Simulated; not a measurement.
# What PBE and r²SCAN cost for LaRuO3

The system is a crystal of composition LaRuO3. A run at the r²SCAN level (5 atoms, 8×8×8 k mesh) needed 55 s, on 1 thread of an Intel Xeon at 2.5 GHz (Skylake/Cascade Lake). Every run below took under a minute.

Cell: 5 atoms, space group P4mm, edges of 3.957, 3.957 and 4.154 Å, angles of 90°, 13.01 Å³ per atom. Single point with forces, stress and populations, computed with an electronic-structure code. Settings: plane waves to 420 eV with PAW; a 4×4×4 k mesh; spin-polarised. PBE took 37 s on 1 thread of an Intel Xeon at 2.5 GHz (Skylake/Cascade Lake). Result: no gap, pressure −0.2 GPa, largest force 0.273 eV/Å, net moment 0.85 μB.

Another cell: 5 atoms, space group P4mm, edges of 3.976, 3.976 and 4.066 Å, angles of 90°, 12.86 Å³ per atom. Single point with forces and stress, computed with an electronic-structure code. Settings: plane waves to 500 eV with PAW; an 8×8×8 k mesh; no spin polarisation. r²SCAN took 55 s on 1 thread of an Intel Xeon at 2.5 GHz (Skylake/Cascade Lake). Result: no gap, pressure −2.9 GPa, largest force 0.324 eV/Å.

The r²SCAN run was launched with `dft run input.yaml --threads 1 --pin off --max-ram 2560MiB --backend cpu --events-out ev --progress --plain --runs-dir out`.

Each time is the wall time of a single run on a shared host, where other jobs can slow it. The times of the program are those of a development build of December 2026. Results belong to these settings; their convergence is not shown here.
